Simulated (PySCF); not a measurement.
C4H3ClN2OSi at 2 levels of theory: results, times and hardware

C4H3ClN2OSi (SMILES N#Cc1oc([SiH3])nc1Cl) has 12 atoms, and is taken here as neutral and with spin multiplicity 1. An NMR calculation at the PBE0/pcSseg-1 level (182 basis functions) took 39 s in PySCF, on 1 thread of an Intel Xeon Platinum 8259CL (Cascade Lake).

Neighbour distances include: C–Cl 1.69 Å, Si–C 1.89 Å, C–O 1.34 to 1.36 Å, C–N 1.15 to 1.35 Å. NMR calculations, run with PySCF 2.14.0 (with in-house routines). Settings: pcSseg-1 (182 functions); density fitting. Hardware for each run: 1 thread of an Intel Xeon Platinum 8259CL (Cascade Lake).

Method  Mean C shielding (ppm)  Mean H shielding (ppm)  HOMO–LUMO gap (eV)  Wall time  Notes
PBE0    43.6                    27.21                   5.64                39 s
X3LYP   36.6                    27.37                   5.39                45 s       continuum solvent, benzene

No cost ratio is given, since the runs differ in settings.

Each time is the wall time of a single run on a shared host, where other jobs can slow it. The results hold for the settings shown, and need not be converged.
